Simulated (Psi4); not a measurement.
What M06-2X and CAM-B3LYP cost for CH2F2N

CH2F2N has 6 atoms, and is taken here with a charge of +1 and with spin multiplicity 1. A run at the CAM-B3LYP/6-311+G** level (100 basis functions) finished in 29 s in Psi4, on 1 thread of an Intel Xeon Platinum 8375C (Ice Lake). Every run below took under a minute.

Neighbour distances: C–F 1.35 Å, C–N 1.37 Å, N–H 1.01 Å. Single points with forces, computed with Psi4 1.11. Settings: 6-311+G** (100 functions). Each run used 1 thread of an Intel Xeon Platinum 8375C (Ice Lake).

Method     Energy (hartree)  HOMO–LUMO gap (eV)  Wall time
CAM-B3LYP  −293.36866        8.75                29 s
M06-2X     −293.34714        8.66                44 s
ωB97X      −293.38952        10.94               28 s

No ratio to CAM-B3LYP is drawn for M06-2X, since the runs differ in settings.

The CAM-B3LYP run was launched with:
    python run.py

Each time is the wall time of a single run on a shared host, where other jobs can slow it. The results hold for the settings shown, and need not be converged.
